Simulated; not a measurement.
# What PBE and CCSD(T) cost for CHOS2

CHOS2 (SMILES S=C=S.[OH-]) has 5 atoms, and is taken here with a charge of −1 and with spin multiplicity 1. A run at the CCSD(T)/def2-TZVPPD level (196 basis functions) finished in 62 s, on 2 threads of an Arm Neoverse V1. Every run below took under five minutes.

Neighbour distances: C–S 1.67 to 1.69 Å, O–H 0.97 Å. No bond of normal length joins HO and CS2, which come within 2.03 Å. Single points, run with an electronic-structure code. Settings: def2-TZVPPD (196 functions). Each one ran with 2 threads of an Arm Neoverse V1.

| Method | Energy (hartree) | Correlation energy (hartree) | HOMO–LUMO gap (eV) | Wall time | Notes |
| --- | --- | --- | --- | --- | --- |
| PBE-D4 | −909.94974 | – | – | 2.2 s |  |
| r²SCAN-D4 | −910.28510 | – | – | 4.8 s |  |
| B3LYP-D4 | −910.43627 | – | – | 3.3 s |  |
| PBE0-D4 | −909.98386 | – | 4.44 | 3.2 s |  |
| ωB97M-V | −910.30635 | – | – | 11 s |  |
| CCSD(T) | −909.23306 | −0.85336 | – | 62 s | 12 frozen orbitals |

On like hardware and at like settings, r²SCAN-D4 took about 2.2 times as long as PBE-D4, ωB97M-V about 4.8 times and CCSD(T) about 28 times.

The CCSD(T) run was launched with `dft run in.yaml --threads 2 --pin off --events-out ev --progress --plain --max-ram 5222MiB`.

Each time is the wall time of a single run on a shared host, where other jobs can slow it. The program was a development build of December 2026, and later builds may differ in speed. Unless noted, its times include a search for a lower state from other starts. Results belong to these settings; their convergence is not shown here.
